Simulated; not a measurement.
# La4NbO3: results and run times by method

The system is a crystal of composition La4NbO3. A run at the r²SCAN level (8 atoms, 8×4×6 k mesh) needed 2.3 min, on 1 thread of an Arm Neoverse V1. Every run below took under five minutes.

Starting cell: 8 atoms, space group Pmm2, edges of 4.124, 8.257 and 5.801 Å, angles of 90°, 24.69 Å³ per atom. Relaxation of cell and atoms, computed with an electronic-structure code. Settings: plane waves to 420 eV with PAW; a 4×2×3 k mesh; no spin polarisation. PBE took 3.0 min on 1 thread of an Arm Neoverse V1. Result: relaxed volume 24.29 Å³/atom, no gap.

Another cell: 8 atoms, space group Pmm2, edges of 3.986, 8.610 and 5.653 Å, angles of 90°, 24.25 Å³ per atom. Single point with forces and stress, run with an electronic-structure code. Settings: plane waves to 500 eV with PAW; an 8×4×6 k mesh; no spin polarisation. r²SCAN took 2.3 min on 1 thread of an Arm Neoverse V1. Result: no gap, pressure −0.8 GPa, largest force 0.135 eV/Å.

The r²SCAN run was launched with `dft run input.yaml --threads 1 --pin off --max-ram 2560MiB --backend cpu --events-out ev --progress --plain --runs-dir out`.

Each time is the wall time of a single run on a shared host, where other jobs can slow it. The program was a development build of December 2026, and later builds may differ in speed. The results hold for the settings shown, and need not be converged.
